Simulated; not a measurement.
# Ti2As2Se: results and run times by method

The system is a crystal of composition Ti2As2Se. A run at the r²SCAN level (10 atoms, 6×6×10 k mesh) needed 2.6 min, on 1 thread of an Arm Neoverse V1.

Cell: 10 atoms, space group P4/mbm, edges of 7.082, 7.082 and 3.461 Å, angles of 90°, 17.35 Å³ per atom. Single points with forces and stress, computed with an electronic-structure code. Settings: a 6×6×10 k mesh; no spin polarisation. Each one ran with 1 thread of an Arm Neoverse V1.

| Method | Basis | Gap (eV) | Pressure (GPa) | Largest force (eV/Å) | Wall time | Notes |
| --- | --- | --- | --- | --- | --- | --- |
| PBE | PAW, 420 eV | none | 0.0 | 0.001 | 6.2 min | also bands on a path, DOS, Bader charges, populations and fields on a grid |
| r²SCAN | PAW, 500 eV | none | −1.1 | 0.114 | 2.6 min |  |

No cost ratio is given, since the runs differ in settings.

The r²SCAN run was launched with `dft run input.yaml --threads 1 --pin off --max-ram 2560MiB --backend cpu --events-out ev --progress --plain --runs-dir out`.

Each time is the wall time of a single run on a host shared with other jobs, which makes it rough. The program was a development build of December 2026, and later builds may differ in speed. Results belong to these settings; their convergence is not shown here.
